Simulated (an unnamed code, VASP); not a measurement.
What r²SCAN cost for HfTa2

The system is a crystal of composition HfTa2. A relaxation of cell and atoms at the r²SCAN level (3 atoms, 14×14×14 k mesh) took 7.4 min in the unnamed code, on 1 thread of an Intel Xeon Platinum 8259CL (Cascade Lake).

Starting cell: 3 atoms, space group I4/mmm, edges of 3.382, 3.382 and 5.609 Å, angles of 107.5°, 107.5° and 90°, 19.35 Å³ per atom. Relaxation of cell and atoms, computed with the unnamed code. Settings: plane waves to 500 eV with PAW; a 14×14×14 k mesh; no spin polarisation. r²SCAN took 7.4 min on 1 thread of an Intel Xeon Platinum 8259CL (Cascade Lake). Result: relaxed volume 19.46 Å³/atom, no gap.

Starting cell: 3 atoms, space group I4/mmm, edges of 3.351, 3.351 and 5.556 Å, angles of 107.5°, 107.5° and 90°, 18.81 Å³ per atom. Relaxation of cell and atoms, run with VASP 6.6.1. Settings: plane waves to 500 eV with PAW (Hf_pv, Ta_pv); a 14×14×14 k mesh; no spin polarisation; PBEsol. Result: relaxed volume 18.91 Å³/atom, no gap.

The r²SCAN run was launched with:
    dft run input.yaml --threads 1 --pin off --max-ram 2560MiB --backend cpu --events-out ev --progress --plain --runs-dir out

Each time is the wall time of a single run on a host shared with other jobs, which makes it rough. The unnamed code was a development build of December 2026, and later builds may differ in speed. Results belong to these settings; their convergence is not shown here.
